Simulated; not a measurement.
# What PBE and CCSDT(Q) cost for SiPHCl

SiPHCl has 4 atoms, and is taken here as neutral and with spin multiplicity 4, which need not be its ground state. A run at the CCSDT(Q)/cc-pVDZ level (59 basis functions) finished in 3.3 min, on 1 thread of an Arm Neoverse V2.

Neighbour distances: Si–Cl 2.07 Å, Si–P 2.28 Å, P–H 1.43 Å. Single points, run with an electronic-structure code.

| Method | Basis | Energy (hartree) | Correlation energy (hartree) | Dipole (D) | Wall time | Hardware | Notes |
| --- | --- | --- | --- | --- | --- | --- | --- |
| PBE | cc-pVDZ (59 functions) | −1091.08248 | – | – | 1.7 s | 1 thread, Arm Neoverse V2 | unrestricted |
| B97M-V | cc-pVDZ (59 functions) | −1091.29757 | – | – | 8.0 s | 1 thread, Arm Neoverse V2 | unrestricted |
| r²SCAN | cc-pVDZ (59 functions) | −1091.49814 | – | 1.51 | 4.5 s | 1 thread, Arm Neoverse V2 | unrestricted; also forces |
| HF | cc-pVDZ (59 functions) | −1089.72130 | – | – | 0.66 s | 1 thread, Arm Neoverse V2 | unrestricted |
| B3LYP | cc-pVDZ (59 functions) | −1091.62290 | – | – | 2.4 s | 1 thread, Arm Neoverse V2 | unrestricted |
| PBE0 | cc-pVDZ (59 functions) | −1091.17745 | – | 1.63 | 3.0 s | 1 thread, Arm Neoverse V2 | unrestricted; also forces |
| ωB97M-V | cc-pVDZ (59 functions) | −1091.50385 | – | 1.71 | 13 s | 1 thread, Arm Neoverse V2 | unrestricted; also forces |
| PBE-QIDH | cc-pVDZ (59 functions) | −1090.87857 | – | – | 3.0 s | 1 thread, Arm Neoverse V2 | 15 frozen orbitals; unrestricted |
| MP2 | cc-pVDZ (59 functions) | −1090.00968 | −0.28837 | – | 0.69 s | 1 thread, Arm Neoverse V2 | 15 frozen orbitals; unrestricted |
| RPA@PBE | cc-pVDZ (59 functions) | −1090.21507 | −0.52601 | – | 2.0 s | 1 thread, Arm Neoverse V2 | 15 frozen orbitals; unrestricted |
| SC-NEVPT2(5,7) | STO-3G (28 functions) | −1077.68120 | – | – | 0.57 s | 1 thread, Arm Neoverse V2 | restricted open-shell; no search from other starts |
| CCSD(T) | cc-pVDZ (59 functions) | −1090.06208 | −0.34078 | – | 9.0 s | 1 thread, Arm Neoverse V2 | 15 frozen orbitals; unrestricted; also forces |
| CCSD(T) | cc-pVTZ (116 functions) | −1090.21758 | −0.45272 | – | 8.0 s | 1 × NVIDIA H100 + 2 threads, AMD EPYC 7R13 (Zen 3) | 15 frozen orbitals; unrestricted; also forces |
| CCSDT(Q) | cc-pVDZ (59 functions) | −1090.06443 | −0.34312 | – | 3.3 min | 1 thread, Arm Neoverse V2 | 15 frozen orbitals; unrestricted |

No ratio to PBE/cc-pVDZ is drawn for the higher levels, because of different hardware or settings or searches for a lower state. CCSDT(Q)/cc-pVDZ lies 2.35 millihartree below CCSD(T)/cc-pVDZ.

The CCSDT(Q)/cc-pVDZ run was launched with `dft run in.yaml --threads 1 --pin off --events-out ev --progress --plain --max-ram 2393MiB`.

Times are wall-clock times, each measured once on a host shared with other jobs, which makes it rough. Other jobs may have used the GPU too. The program was a development build of December 2026, and later builds may differ in speed. Unless noted, its times include a search for a lower state from other starts. Results belong to these settings; their convergence is not shown here.
